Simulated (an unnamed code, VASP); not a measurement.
# How long does r²SCAN take for CdZn?

The system is a crystal of composition CdZn. A relaxation of cell and atoms at the r²SCAN level (2 atoms, 6×6×6 k mesh) took 6.0 s in the unnamed code, on 1 thread of an Intel Xeon 6975P-C (Granite Rapids).

Starting cell: 2 atoms, space group Pm-3m, edges of 3.003 Å, angles of 90°, 13.54 Å³ per atom. Relaxation of cell and atoms, computed with the unnamed code. Settings: plane waves to 500 eV with PAW; a 6×6×6 k mesh; no spin polarisation. r²SCAN took 6.0 s on 1 thread of an Intel Xeon 6975P-C (Granite Rapids). Result: relaxed volume 18.18 Å³/atom, no gap.

Starting cell: 2 atoms, space group Pm-3m, edges of 3.353 Å, angles of 90°, 18.85 Å³ per atom. Relaxation of cell and atoms, run with VASP 6.6.1. Settings: plane waves to 600 eV with PAW (Cd, Zn); a 12×12×12 k mesh; no spin polarisation; PBE. Result: relaxed volume 19.64 Å³/atom, no gap.

The r²SCAN run was launched with `dft run input.yaml --threads 1 --pin off --max-ram 2560MiB --backend cpu --events-out ev --progress --plain --runs-dir out`.

Each time is the wall time of a single run on a shared host, where other jobs can slow it. The unnamed code was a development build of December 2026, and later builds may differ in speed. Results belong to these settings; their convergence is not shown here.
